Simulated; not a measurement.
# C3H13NO3SiSn at 8 levels of theory: results, times and hardware

C3H13NO3SiSn has 22 atoms, and is taken here as neutral and with spin multiplicity 1. A run at the CCSD(T)/def2-TZVPP level finished in 52 s, on one NVIDIA H100 GPU and 4 threads of an AMD EPYC 7R13 (Zen 3).

Neighbour distances include: Sn–O 1.97 Å, Sn–N 2.01 Å, Si–N 1.74 Å, C–O 1.40 to 1.41 Å. Single points, run with an electronic-structure code. Settings: def2-TZVPP; core potential. Hardware for each run: one NVIDIA H100 GPU and 4 threads of an AMD EPYC 7R13 (Zen 3).

| Method | Energy (hartree) | Dipole (D) | Wall time | Notes |
| --- | --- | --- | --- | --- |
| PBE-D4 | −905.96208 | 0.70 | 2.2 s | also forces |
| r²SCAN-D4 | −906.42024 | 0.73 | 2.7 s | also forces |
| B3LYP-D4 | −906.71219 | 0.78 | 2.1 s | also forces |
| PBE0-D4 | −906.01681 | 0.78 | 2.1 s | also forces |
| ωB97M-V | −906.34559 | 0.80 | 3.3 s | also forces |
| B2PLYP | −905.94615 | – | 2.7 s |  |
| MP2 | −904.61582 | – | 1.9 s |  |
| CCSD(T) | −904.74413 | – | 52 s |  |

No ratio to PBE-D4 is drawn for the higher levels, because of different settings or a GPU on a shared host.

Times are wall-clock times, each measured once on a host shared with other jobs, which makes it rough. Other jobs may have used the GPU too. The program was a development build of December 2026, and later builds may differ in speed. Unless noted, its times include a search for a lower state from other starts. Results belong to these settings; their convergence is not shown here.
